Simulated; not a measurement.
# What HF and r²SCAN cost for AlGeHClF2

AlGeHClF2 has 6 atoms, and is taken here as neutral and with spin multiplicity 2. A run at the r²SCAN-D4/def2-SVP level (101 basis functions) took 4.2 s, on 2 threads of an Intel Xeon Platinum 8259CL (Cascade Lake).

Neighbour distances: Ge–Cl 2.29 Å, Al–Cl 2.24 Å, Al–F 1.65 to 1.73 Å, Al–H 1.51 Å. Single points, computed with an electronic-structure code. Settings: unrestricted. Each one ran with 2 threads of an Intel Xeon Platinum 8259CL (Cascade Lake).

| Method | Basis | Energy (hartree) | Wall time | Notes |
| --- | --- | --- | --- | --- |
| r²SCAN-D4 | def2-SVP (101 functions) | −2979.30987 | 4.2 s | no search from other starts |
| HF | STO-3G (47 functions) | −2942.12283 | 0.95 s |  |

No ratio is drawn from the two times, since the runs differ in settings.

The r²SCAN-D4/def2-SVP run was launched with `dft run input.yaml --threads 2 --pin off --max-ram 4350MiB --events-out events.jsonl --progress --plain --runs-dir runs`.

Times are wall-clock times, each measured once on a host shared with other jobs, which makes it rough. The program was a development build of December 2026, and later builds may differ in speed. Unless noted, its times include a search for a lower state from other starts. Results belong to these settings; their convergence is not shown here.
